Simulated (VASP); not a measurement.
# The cost of calculations on TiOF

The system is a crystal of composition TiOF. A run at the PBE0 level (3 atoms, 5×5×4 k mesh) finished in 15 min in VASP, with 1 MPI rank on an Intel Xeon Platinum 8375C (Ice Lake).

Cell: 3 atoms, space group P4/mmm, edges of 2.862, 2.862 and 3.935 Å, angles of 90°, 10.75 Å³ per atom. Single points with forces and stress, run with VASP 6.6.1. Settings: no spin polarisation.
- PBE (plane waves to 600 eV with PAW (F, O, Ti_sv); 5×5×4 mesh; also fields on a grid): 12 s with 1 MPI rank on an AMD EPYC 9R14 (Zen 4); no gap, pressure 4.1 GPa
- r²SCAN (plane waves to 520 eV with PAW (F, O, Ti_sv); 5×5×4 shifted mesh): 41 s with 1 MPI rank on an Intel Xeon Platinum 8259CL (Cascade Lake); no gap, pressure 0.5 GPa
- PBE0 (plane waves to 520 eV with PAW (F, O, Ti_sv); 5×5×4 mesh): 15 min with 1 MPI rank on an Intel Xeon Platinum 8375C (Ice Lake); no gap, pressure −2.1 GPa

No ratio to PBE is drawn for r²SCAN or PBE0, since the runs differ in hardware and settings. The times of r²SCAN and PBE0 include a first step with PBE, which took 6.5 s and 6.5 s. A busy host probably lengthened the run of PBE.

Each step of the PBE0 run was launched with `mpirun -np 1 vasp_std > vasp.out`.

Times are wall-clock times, each measured once on a shared host, where other jobs can slow it. Results belong to these settings; their convergence is not shown here.
